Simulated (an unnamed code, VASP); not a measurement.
# CaTiO3 at 2 levels of theory: results, times and hardware

The system is a crystal of composition CaTiO3. A run at the r²SCAN level (10 atoms, 4×4×4 k mesh) needed 24 min in VASP, with 1 MPI rank on an Intel Xeon Platinum 8375C (Ice Lake).

Starting cell: 5 atoms, space group R3m, edges of 3.806 Å, angles of 89.9°, 11.02 Å³ per atom. Relaxation of cell and atoms, computed with the unnamed code. Further output: DOS, Bader charges, populations and fields on a grid. Settings: plane waves to 420 eV with PAW; a 6×6×6 k mesh; no spin polarisation; started from an earlier run; PBEsol on 2 threads of an Arm Neoverse V1. Result: relaxed volume 11.48 Å³/atom, gap 2.36 eV.

Another cell: 10 atoms, space group R3m, edges of 5.348 Å, angles of 59.8°, 10.77 Å³ per atom. Single point with forces, stress and populations, run with VASP 6.6.1. Settings: plane waves to 660 eV with PAW (Ca_sv, O, Ti_sv); a 4×4×4 k mesh; spin-polarised. r²SCAN took 24 min with 1 MPI rank on an Intel Xeon Platinum 8375C (Ice Lake). Result: gap 3.16 eV, pressure 18.5 GPa, largest force 2.289 eV/Å.

The forces show that the atoms are well away from equilibrium. The time of r²SCAN includes a first step with PBE, which took 5.9 min.

Each step of the r²SCAN run was launched with `mpirun -np 1 vasp_std > vasp.out`.

Each time is the wall time of a single run on a shared host, where other jobs can slow it. Gaps are read on the k mesh, which can miss the band edges. Results belong to these settings; their convergence is not shown here.
